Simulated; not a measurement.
# Timings for La3AlN4: PBE, HSE06 and more

The system is a crystal of composition La3AlN4. A run at the HSE06 level (8 atoms, 6×6×2 k mesh) needed 90 s, on 4 threads of an AMD EPYC 9R45 (Zen 5).

Cell: 8 atoms, space group P3m1, edges of 3.836, 3.836 and 12.125 Å, angles of 90°, 90° and 120°, 19.32 Å³ per atom. Single points with forces, stress and bands on a path, run with an electronic-structure code. Settings: no spin polarisation. Each one ran with 4 threads of an AMD EPYC 9R45 (Zen 5).

| Method | Basis | k mesh | Gap (eV) | Pressure (GPa) | Largest force (eV/Å) | Wall time | Notes |
| --- | --- | --- | --- | --- | --- | --- | --- |
| PBE | PAW, 420 eV | 12×12×2 | 0.40 | 0.9 | 0.273 | 4.4 s |  |
| r²SCAN | PAW, 500 eV | 12×12×2 | 0.65 | 0.0 | 0.005 | 5.6 s | also fields on a grid |
| HSE06 | PAW, 420 eV | 6×6×2 | 1.26 | −0.9 | 0.152 | 90 s | also fields on a grid |
| PBE0 | PAW, 420 eV | 6×6×2 | 1.93 | −0.8 | 0.153 | 90 s | also fields on a grid |

No ratio to PBE is drawn for r²SCAN, HSE06 or PBE0, since the runs differ in settings.

Starting cell: 8 atoms, space group P3m1, edges of 3.863, 3.863 and 12.075 Å, angles of 90°, 90° and 120°, 19.50 Å³ per atom. Relaxation of cell and atoms, run with an electronic-structure code. Settings: plane waves to 500 eV with PAW; a 12×12×2 k mesh; no spin polarisation. r²SCAN took 19 s on 4 threads of an AMD EPYC 9R45 (Zen 5). Result: relaxed volume 19.32 Å³/atom, gap 0.65 eV.

The HSE06 run was launched with `dft run input.yaml --threads 4 --pin off --max-ram 6451MiB --backend cpu --events-out ev --progress --plain --runs-dir out`.

Each time is the wall time of a single run on a host shared with other jobs, which makes it rough. The times of the program are those of a development build of December 2026. Gaps are read on the k mesh, which can miss the band edges. Results belong to these settings; their convergence is not shown here.
